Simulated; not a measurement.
# AgHF at 10 levels of theory: results, times and hardware

AgHF has 3 atoms, and is taken here with a charge of +1 and with spin multiplicity 1. A run at the CCSD(T)/def2-TZVPPD level (113 basis functions) needed 4.4 s, on 2 threads of an Arm Neoverse V2.

Neighbour distances: Ag–F 2.34 Å, F–H 0.93 Å. Single points, computed with an electronic-structure code. Settings: core potential. Each run used 2 threads of an Arm Neoverse V2.

| Method | Basis | Energy (hartree) | Correlation energy (hartree) | Wall time | Notes |
| --- | --- | --- | --- | --- | --- |
| PBE-D4 | def2-TZVPPD (113 functions) | −247.11393 | – | 0.80 s |  |
| revPBE-D4 | def2-TZVPPD (113 functions) | −247.23023 | – | 0.75 s |  |
| B97M-V | def2-TZVPPD (113 functions) | −247.15521 | – | 2.8 s |  |
| r²SCAN-D4 | def2-TZVPPD (113 functions) | −247.20603 | – | 1.4 s |  |
| B3LYP-D4 | def2-TZVPPD (113 functions) | −247.25974 | – | 1.0 s |  |
| HSE06-D4 | def2-TZVPPD (113 functions) | −247.10226 | – | 1.1 s |  |
| ωB97M-V | def2-TZVPPD (113 functions) | −247.12020 | – | 3.1 s |  |
| B2PLYP | def2-TZVPPD (113 functions) | −247.07245 | – | 1.6 s | 1 frozen orbital |
| MP2 | def2-QZVPPD (187 functions) | −246.96905 | −0.99394 | 2.0 s | 1 frozen orbital |
| CCSD(T) | def2-TZVPPD (113 functions) | −246.86115 | −0.89147 | 4.4 s | 1 frozen orbital |

At the same numerical settings on the same kind of machine, ωB97M-V/def2-TZVPPD took about 1.1 times as long as B97M-V/def2-TZVPPD, B2PLYP/def2-TZVPPD about 0.56 times and CCSD(T)/def2-TZVPPD about 1.6 times. A ratio under one can come from fewer iterations or a quieter host. No ratio to B97M-V/def2-TZVPPD is drawn for MP2/def2-QZVPPD, since the runs differ in settings.

The CCSD(T)/def2-TZVPPD run was launched with `dft run in.yaml --threads 2 --pin off --events-out ev --progress --plain --max-ram 5222MiB`.

Each time is the wall time of a single run on a shared host, where other jobs can slow it. The program was a development build of December 2026, and later builds may differ in speed. Unless noted, its times include a search for a lower state from other starts. Results belong to these settings; their convergence is not shown here.
